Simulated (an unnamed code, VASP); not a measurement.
# How long does r²SCAN take for BaTa2As4?

The system is a crystal of composition BaTa2As4. A relaxation of cell and atoms at the r²SCAN+rVV10 level (7 atoms, 4×4×4 k mesh) took 95 s in the unnamed code, on 4 threads of an Arm Neoverse V1.

Starting cell: 7 atoms, space group P-42m, edges of 5.322, 5.322 and 7.391 Å, angles of 90°, 29.90 Å³ per atom. Relaxation of cell and atoms, run with the unnamed code. Settings: plane waves to 500 eV with PAW; a 4×4×4 k mesh; no spin polarisation. r²SCAN+rVV10 took 95 s on 4 threads of an Arm Neoverse V1. Result: relaxed volume 31.57 Å³/atom, gap 0.55 eV.

The cell is the same as at the start above. Single point with forces and stress, run with VASP 6.6.1. Settings: plane waves to 500 eV with PAW (As, Ba_sv, Ta_pv); a 4×4×4 k mesh; no spin polarisation; PBEsol. Result: gap 0.17 eV, pressure 0.4 GPa, largest force 0.040 eV/Å.

The r²SCAN+rVV10 run was launched with `dft run input.yaml --threads 4 --pin off --max-ram 4608MiB --backend cpu --events-out ev --progress --plain --runs-dir out`.

Times are wall-clock times, each measured once on a shared host, where other jobs can slow it. The times of the unnamed code are those of a development build of December 2026. Gaps are read on the k mesh, which can miss the band edges. Results belong to these settings; their convergence is not shown here.
